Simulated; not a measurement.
# CH5AlSeSn: results and run times by method

CH5AlSeSn has 9 atoms, and is taken here as neutral and with spin multiplicity 1. A run at the r²SCAN-D4/def2-SVP level (115 basis functions) needed 3.3 s, on 2 threads of an Arm Neoverse V1. Every run below took under ten seconds.

Neighbour distances include: Sn–Se 2.42 Å, Al–Sn 2.80 Å, Al–Se 2.67 Å, Al–C 1.97 Å. Single points, computed with an electronic-structure code. Hardware for each run: 2 threads of an Arm Neoverse V1.

| Method | Basis | Energy (hartree) | Wall time | Notes |
| --- | --- | --- | --- | --- |
| r²SCAN-D4 | def2-SVP (115 functions) | −2899.07923 | 3.3 s | no search from other starts; core potential |
| HF | STO-3G (64 functions) | −8616.19865 | 0.85 s |  |

No ratio is drawn from the two times, since the runs differ in settings.

The r²SCAN-D4/def2-SVP run was launched with `dft run input.yaml --threads 2 --pin off --max-ram 4350MiB --events-out events.jsonl --progress --plain --runs-dir runs`.

Times are wall-clock times, each measured once on a shared host, where other jobs can slow it. The times of the program are those of a development build of December 2026. Unless noted, its times include a search for a lower state from other starts. The results hold for the settings shown, and need not be converged.
